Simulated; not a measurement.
# How long does CAM-B3LYP take for MoH3O4F?

MoH3O4F (SMILES [O]=[Mo]([OH])([OH])([OH])[F]) has 9 atoms, and is taken here as neutral and with spin multiplicity 3, which need not be its ground state. A run at the CAM-B3LYP-D4/def2-SVPD level (173 basis functions) took 21 s, on 4 threads of an Arm Neoverse V2.

Neighbour distances: Mo–F 1.91 Å, Mo–O 1.66 to 1.88 Å, O–H 0.96 Å. Single point, run with an electronic-structure code. Settings: def2-SVPD (173 functions); restricted open-shell; core potential. CAM-B3LYP-D4 took 21 s on 4 threads of an Arm Neoverse V2. Result: energy −470.33919 hartree.

Another geometry was used too. Neighbour distances: Mo–F 1.85 Å, Mo–O 1.65 to 1.77 Å, O–H 0.96 Å. Single point, run with an electronic-structure code. Settings: def2-SVP (116 functions); unrestricted; no search from other starts; core potential. r²SCAN-D4 took 3.9 s on 2 threads of an Intel Xeon Platinum 8488C (Sapphire Rapids). Result: energy −470.28272 hartree.

The CAM-B3LYP-D4/def2-SVPD run was launched with `dft run in.yaml --threads 4 --pin off --events-out ev --progress --plain --max-ram 11315MiB`.

Times are wall-clock times, each measured once on a shared host, where other jobs can slow it. The times of the program are those of a development build of December 2026. Unless noted, its times include a search for a lower state from other starts. Results belong to these settings; their convergence is not shown here.
